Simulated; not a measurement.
How long does HSE06 take for Si18N23F?

The system is a supercell of composition Si18N23F with a charge of −1 per cell. A run at the HSE06 level (42 atoms, 1×1×1 shifted k mesh) needed 23 s, on one NVIDIA H100 GPU and 4 threads of an AMD EPYC 7R13 (Zen 3). Every run below took under a minute.

Cell: 42 atoms, edges of 7.625, 7.625 and 8.731 Å, angles of 90°, 90° and 120°, 10.47 Å³ per atom. Single points with forces, populations and analysis of states, computed with an electronic-structure code. Settings: a 1×1×1 shifted k mesh; spin-polarised; symmetry off. Hardware for each run: one NVIDIA H100 GPU and 4 threads of an AMD EPYC 7R13 (Zen 3).

Method  Basis        Gap (eV)  Largest force (eV/Å)  Net moment (μB)  Wall time
r²SCAN  PAW, 500 eV  1.58      0.316                 1.00             8.5 s
HSE06   PAW, 420 eV  2.05      0.356                 1.00             23 s

No cost ratio is given, since the runs differ in settings.

The HSE06 run was launched with:
    dft run in.yaml --threads 4 --pin off --max-ram 42750MiB --runs-dir r --events-out ev --progress --plain --backend cuda --devices 0, --max-vram 37GiB

Each time is the wall time of a single run on a host shared with other jobs, which makes it rough. Other jobs may have used the GPU too. The program was a development build of December 2026, and later builds may differ in speed. With spin, its times can include a search for a lower state. Gaps lie between the cell's highest filled and lowest empty level on the k mesh. The 1×1×1 mesh is coarse, and a denser one would cost more. Results belong to these settings; their convergence is not shown here.
